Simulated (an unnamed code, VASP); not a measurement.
Timings for Si24O47: PBE, HSE06 and more

The system is a supercell of composition Si24O47 with a charge of +2 per cell. A run at the HSE06 level (71 atoms, 1×1×1 k mesh) finished in 20 s in the unnamed code, on one NVIDIA H100 GPU and 4 threads of an AMD EPYC 7R13 (Zen 3).

Cell: 71 atoms, edges of 8.389, 8.389 and 8.036 Å, angles of 90°, 7.96 Å³ per atom. Single points with forces, populations and analysis of states, run with the unnamed code. Settings: no spin polarisation. Hardware for each run: one NVIDIA H100 GPU and 4 threads of an AMD EPYC 7R13 (Zen 3).

Method  Basis        k mesh         Gap (eV)  Largest force (eV/Å)  Wall time  Notes
PBE     PAW, 420 eV  1×1×1 shifted  3.39      0.057                 8.1 s      symmetry off
PBEsol  PAW, 420 eV  1×1×1          2.81      0.140                 5.3 s
r²SCAN  PAW, 500 eV  1×1×1 shifted  3.93      0.251                 8.3 s      symmetry off
HSE06   PAW, 420 eV  1×1×1          4.67      0.488                 20 s

No ratio to PBE is drawn for r²SCAN or HSE06, since the runs differ in settings. The gap is 1.86 eV wider with HSE06 than with PBEsol.

Another structure of this composition: 71 atoms, edges of 10.042, 10.042 and 11.019 Å, angles of 90°, 90° and 120°, 13.55 Å³ per atom. Single points with forces and stress, computed with VASP 6.6.1. Settings: a 1×1×1 k mesh; no spin polarisation.

Method  Basis                Largest force (eV/Å)  Hardware                                              Notes
PBE     PAW (O, Si), 520 eV  0.081                 1 MPI rank, Intel Xeon
r²SCAN  PAW (O, Si), 580 eV  0.476                 1 MPI rank, Intel Xeon                                also fields on a grid
HSE06   PAW (O, Si), 520 eV  0.609                 1 × NVIDIA H100 + 4 MPI ranks, AMD EPYC 7R13 (Zen 3)  PRECFOCK = Fast; also fields on a grid

The HSE06 (unnamed code) run was launched with:
    dft run in.yaml --threads 4 --pin off --max-ram 61750MiB --runs-dir r --events-out ev --progress --plain --backend cuda --devices 0, --max-vram 37GiB

Times are wall-clock times, each measured once on a shared host, where other jobs can slow it. Other jobs may have used the GPU too. The unnamed code was a development build of December 2026, and later builds may differ in speed. Gaps lie between the cell's highest filled and lowest empty level on the k mesh. The 1×1×1 mesh is coarse, and a denser one would cost more. Results belong to these settings; their convergence is not shown here.
